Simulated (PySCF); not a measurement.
# How long does PBE0 take for C3H11NO2SSi2?

C3H11NO2SSi2 (SMILES CS(=O)(=O)C1C[SiH2]N[SiH2]1) has 20 atoms, and is taken here as neutral and with spin multiplicity 1. An NMR calculation at the PBE0/pcSseg-1 level (229 basis functions) finished in 64 s in PySCF, on 1 thread of an Intel Xeon Platinum 8259CL (Cascade Lake). Every run below took under five minutes.

Neighbour distances include: S–O 1.46 to 1.47 Å, C–S 1.78 to 1.79 Å, Si–N 1.74 Å, Si–C 1.89 to 1.93 Å. NMR calculations, run with PySCF 2.14.0 (with in-house routines). Settings: pcSseg-1 (229 functions); density fitting. Hardware for each run: 1 thread of an Intel Xeon Platinum 8259CL (Cascade Lake).
- CAM-B3LYP: 83 s; mean C shielding 146.4 ppm, mean H shielding 28.37 ppm, HOMO–LUMO gap 10.11 eV
- PBE0 (continuum solvent, methanol): 64 s; mean C shielding 148.5 ppm, mean H shielding 28.01 ppm, HOMO–LUMO gap 7.75 eV

No ratio is drawn from the two times, since the runs differ in settings.

Each time is the wall time of a single run on a host shared with other jobs, which makes it rough. The results hold for the settings shown, and need not be converged.
